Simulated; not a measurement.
Mo4: results and run times by method

Mo4 has 4 atoms, and is taken here as neutral and with spin multiplicity 3, which need not be its ground state. A run at the RPA@PBE/def2-TZVP level (160 basis functions) finished in 9.0 s, on 4 threads of an Arm Neoverse V2, building on an earlier run.

Neighbour distances: Mo–Mo 2.27 to 3.20 Å. Single points, run with an electronic-structure code. Settings: unrestricted; no search from other starts. Each run used 4 threads of an Arm Neoverse V2.

Method        Basis                      Energy (hartree)  Correlation energy (hartree)  Wall time  Notes
PBE-D4        def2-TZVP (160 functions)  −272.88134        –                             6.0 s      core potential; started from an earlier run
revPBE-D4     def2-TZVP (160 functions)  −273.00210        –                             5.5 s      core potential; started from an earlier run
r²SCAN-D4     def2-TZVP (160 functions)  −272.85617        –                             12 s       core potential; started from an earlier run
HF            STO-3G (108 functions)     −15743.74997      –                             9.0 s
CAM-B3LYP-D4  def2-TZVP (160 functions)  −272.41881        –                             12 s       core potential; started from an earlier run
LC-ωPBE       def2-TZVP (160 functions)  −272.59394        –                             16 s       core potential; started from an earlier run
PBE0-D4       def2-TZVP (160 functions)  −272.64101        –                             7.5 s      core potential; started from an earlier run
RPA@PBE       def2-TZVP (160 functions)  −272.14478        −2.55659                      9.0 s      no frozen orbitals; core potential; started from an earlier run

No ratio to PBE-D4/def2-TZVP is drawn for the higher levels, because of a start from an earlier run. ⟨S²⟩ of the unrestricted determinant reaches 9.59, against 2.00 for a pure spin state.

The RPA@PBE/def2-TZVP run was launched with:
    dft run in.yaml --threads 4 --pin off --events-out ev --progress --plain --max-ram 3916MiB

Each time is the wall time of a single run on a host shared with other jobs, which makes it rough. The times of the program are those of a development build of December 2026. The results hold for the settings shown, and need not be converged.
